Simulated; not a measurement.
# How long does ωB97X take for C2H3F2NO?

C2H3F2NO (SMILES OC(F)=NCF) has 9 atoms, and is taken here as neutral and with spin multiplicity 3, which need not be its ground state. A run at the ωB97X/def2-SVPD level (153 basis functions) took 19 s, on 4 threads of an Arm Neoverse V2. Every run below took under a minute.

Neighbour distances include: C–F 1.33 to 1.37 Å, C–O 1.32 Å, C–N 1.25 to 1.42 Å, O–H 0.97 Å. Single points with forces, computed with an electronic-structure code. Settings: unrestricted. Hardware for each run: 4 threads of an Arm Neoverse V2.

| Method | Basis | Energy (hartree) | Dipole (D) | Wall time |
| --- | --- | --- | --- | --- |
| BLYP-D3(BJ)-ATM | aug-cc-pVDZ (165 functions) | −407.45929 | 0.90 | 11 s |
| ωB97X | def2-SVPD (153 functions) | −407.08544 | 1.03 | 19 s |

No ratio is drawn from the two times, since the runs differ in settings.

The ωB97X/def2-SVPD run was launched with `dft run in.yaml --threads 4 --pin off --events-out ev --progress --plain --max-ram 10444MiB`.

Each time is the wall time of a single run on a shared host, where other jobs can slow it. The program was a development build of December 2026, and later builds may differ in speed. Unless noted, its times include a search for a lower state from other starts. Results belong to these settings; their convergence is not shown here.
